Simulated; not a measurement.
# Li10 at 3 levels of theory: results, times and hardware

Li10 has 10 atoms, and is taken here with a charge of +1 and with spin multiplicity 2. A run at the PBE0/def2-TZVP level (140 basis functions) finished in 3.6 s, on 4 threads of an AMD EPYC 9B14, building on an earlier run. Every run below took under ten seconds.

Neighbour distances: Li–Li 2.79 to 3.12 Å. Single points, run with an electronic-structure code. Settings: def2-TZVP (140 functions); unrestricted; no search from other starts; started from an earlier run. Hardware for each run: 4 threads of an AMD EPYC 9B14.

| Method | Energy (hartree) | Wall time |
| --- | --- | --- |
| PBE | −74.81979 | 1.8 s |
| r²SCAN | −74.98574 | 8.5 s |
| PBE0 | −74.85964 | 3.6 s |

No ratio to PBE is drawn for r²SCAN or PBE0, because of a start from an earlier run.

The PBE0 run was launched with `dft run in.yaml --threads 4 --pin off --events-out ev --progress --plain --max-ram 3916MiB`.

Each time is the wall time of a single run on a host shared with other jobs, which makes it rough. The program was a development build of December 2026, and later builds may differ in speed. The results hold for the settings shown, and need not be converged.
